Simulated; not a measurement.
# Ga2H4F2: results and run times by method

Ga2H4F2 (SMILES [F+]1[GaH2-][F+][GaH2-]1) has 8 atoms, and is taken here as neutral and with spin multiplicity 1. A geometry optimisation at the PBE0-D4/def2-TZVP level (182 basis functions) needed 20 s, on 4 threads of an Arm Neoverse V1. Every run below took under a minute.

Neighbour distances: Ga–F 2.00 Å, Ga–H 1.53 Å. Single points, run with an electronic-structure code. Each one ran with 2 threads of an Arm Neoverse V2.
- r²SCAN-D4 (def2-SVP, 112 functions; no search from other starts): 2.4 s; energy −4051.16140 hartree, HOMO–LUMO gap 6.63 eV
- HF (STO-3G, 50 functions): 0.30 s; energy −4000.26251 hartree

No cost ratio is given, since the runs differ in settings.

Neighbour distances at the start: Ga–F 1.99 to 2.00 Å, Ga–H 1.53 Å. Geometry optimisation, run with an electronic-structure code. Settings: def2-TZVP (182 functions). PBE0-D4 took 20 s on 4 threads of an Arm Neoverse V1. Result: energy −4051.29945 hartree.

The PBE0-D4/def2-TZVP run was launched with `dft run in.yaml --threads 4 --pin off --events-out ev --progress --plain --max-ram 10444MiB`.

Times are wall-clock times, each measured once on a host shared with other jobs, which makes it rough. The times of the program are those of a development build of December 2026. Unless noted, its times include a search for a lower state from other starts. Results belong to these settings; their convergence is not shown here.
